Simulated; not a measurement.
# How long does r²SCAN take for C2H5AlF?

C2H5AlF (SMILES [CH2][CH2][AlH][F]) has 9 atoms, and is taken here as neutral and with spin multiplicity 2. A run at the r²SCAN-D4/def2-SVP level (85 basis functions) took 1.9 s, on 2 threads of an Arm Neoverse V2. Every run below took under ten seconds.

Neighbour distances include: Al–F 1.66 Å, Al–C 2.08 Å, C–C 1.43 Å, Al–H 1.53 Å. Single points, run with an electronic-structure code. Settings: unrestricted. Hardware for each run: 2 threads of an Arm Neoverse V2.

| Method | Basis | Energy (hartree) | Wall time | Notes |
| --- | --- | --- | --- | --- |
| r²SCAN-D4 | def2-SVP (85 functions) | −421.16169 | 1.9 s | no search from other starts |
| HF | STO-3G (29 functions) | −414.74490 | 0.10 s |  |

No cost ratio is given, since the runs differ in settings.

The r²SCAN-D4/def2-SVP run was launched with `dft run input.yaml --threads 2 --pin off --max-ram 4350MiB --events-out events.jsonl --progress --plain --runs-dir runs`.

Times are wall-clock times, each measured once on a host shared with other jobs, which makes it rough. The times of the program are those of a development build of December 2026. Unless noted, its times include a search for a lower state from other starts. Results belong to these settings; their convergence is not shown here.
